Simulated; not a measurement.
# Al2GeH5F at 2 levels of theory: results, times and hardware

Al2GeH5F has 9 atoms, and is taken here as neutral and with spin multiplicity 1. A run at the r²SCAN-D4/def2-SVP level (107 basis functions) finished in 2.2 s, on 2 threads of an Arm Neoverse V1.

Neighbour distances include: Al–Ge 2.56 to 2.59 Å, Al–Al 2.69 Å, Al–F 1.70 Å, Ge–H 1.70 Å. Single points, computed with an electronic-structure code. Each run used 2 threads of an Arm Neoverse V1.
- r²SCAN-D4 (def2-SVP, 107 functions; no search from other starts): 2.2 s; energy −2664.10163 hartree
- HF (STO-3G, 46 functions): 0.24 s; energy −2630.61187 hartree

No ratio is drawn from the two times, since the runs differ in settings.

The r²SCAN-D4/def2-SVP run was launched with `dft run input.yaml --threads 2 --pin off --max-ram 4350MiB --events-out events.jsonl --progress --plain --runs-dir runs`.

Times are wall-clock times, each measured once on a shared host, where other jobs can slow it. The program was a development build of December 2026, and later builds may differ in speed. Unless noted, its times include a search for a lower state from other starts. The results hold for the settings shown, and need not be converged.
